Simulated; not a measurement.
Timings for C6H7NOS: r²SCAN, CCSD(T) and more

C6H7NOS (SMILES OC1=CC2CSC=C2N1) has 16 atoms, and is taken here as neutral and with spin multiplicity 1. A run at the CCSD(T)/def2-SVP level (165 basis functions) took 3.1 min, on 2 threads of an Intel Xeon at 2.5 GHz (Skylake/Cascade Lake). Every run below took under five minutes.

Neighbour distances include: C–S 1.79 to 1.86 Å, C–O 1.35 Å, C–N 1.40 Å, C–C 1.34 to 1.53 Å. Single points, computed with an electronic-structure code. Hardware for each run: 2 threads of an Intel Xeon at 2.5 GHz (Skylake/Cascade Lake).

Method   Basis                       Energy (hartree)  Correlation energy (hartree)  Wall time  Notes
MP2      def2-TZVPP (388 functions)  −759.79238        −1.56928                      72 s       13 frozen orbitals
CCSD(T)  def2-SVP (165 functions)    −759.05150        −1.37715                      3.1 min    13 frozen orbitals

No cost ratio is given, since the runs differ in settings.

Another geometry was used too. Neighbour distances include: C–S 1.77 to 1.85 Å, C–O 1.35 Å, C–N 1.38 to 1.39 Å, C–C 1.33 to 1.52 Å. Single point, run with an electronic-structure code. Settings: def2-SVP (165 functions); no search from other starts. r²SCAN-D4 took 8.1 s on 2 threads of an Intel Xeon at 2.5 GHz (Skylake/Cascade Lake). Result: energy −760.35803 hartree, HOMO–LUMO gap 3.90 eV.

The CCSD(T)/def2-SVP run was launched with:
    dft run input.yaml --threads 2 --pin off --max-ram 5220MiB --events-out events.jsonl --progress --plain --runs-dir runs

Times are wall-clock times, each measured once on a host shared with other jobs, which makes it rough. The program was a development build of December 2026, and later builds may differ in speed. Unless noted, its times include a search for a lower state from other starts. Results belong to these settings; their convergence is not shown here.
